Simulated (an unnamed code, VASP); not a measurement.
# What r²SCAN cost for Ni8Si8

The system is a slab of composition Ni8Si8. A relaxation of the atoms at the r²SCAN level (16 atoms, 12×8×1 k mesh) finished in 6.4 min in the unnamed code, on 4 threads of an Intel Xeon 6975P-C (Granite Rapids).

Starting cell: 16 atoms, edges of 3.328, 5.577 and 23.544 Å, angles of 90°. Relaxation of the atoms, run with the unnamed code. Further output: fields on a grid. Settings: plane waves to 500 eV with PAW (an earlier set); a 12×8×1 k mesh; no spin polarisation. r²SCAN took 6.4 min on 4 threads of an Intel Xeon 6975P-C (Granite Rapids). Result: no gap.

Another structure of this composition: 16 atoms, edges of 3.258, 4.709 and 25.693 Å, angles of 90°. Single point with forces, stress and fields on a grid, run with VASP 6.6.1. Settings: plane waves to 520 eV with PAW (Ni, Si); an 11×8×1 k mesh; no spin polarisation; PBE. Result: no gap, largest force 0.022 eV/Å.

A busy host probably lengthened the run of PBE.

The r²SCAN run was launched with `dft run input.yaml --threads 4 --pin off --max-ram 11264MiB --backend cpu --events-out ev --progress --plain --runs-dir out`.

Each time is the wall time of a single run on a shared host, where other jobs can slow it. The unnamed code was a development build of December 2026, and later builds may differ in speed. Results belong to these settings; their convergence is not shown here.
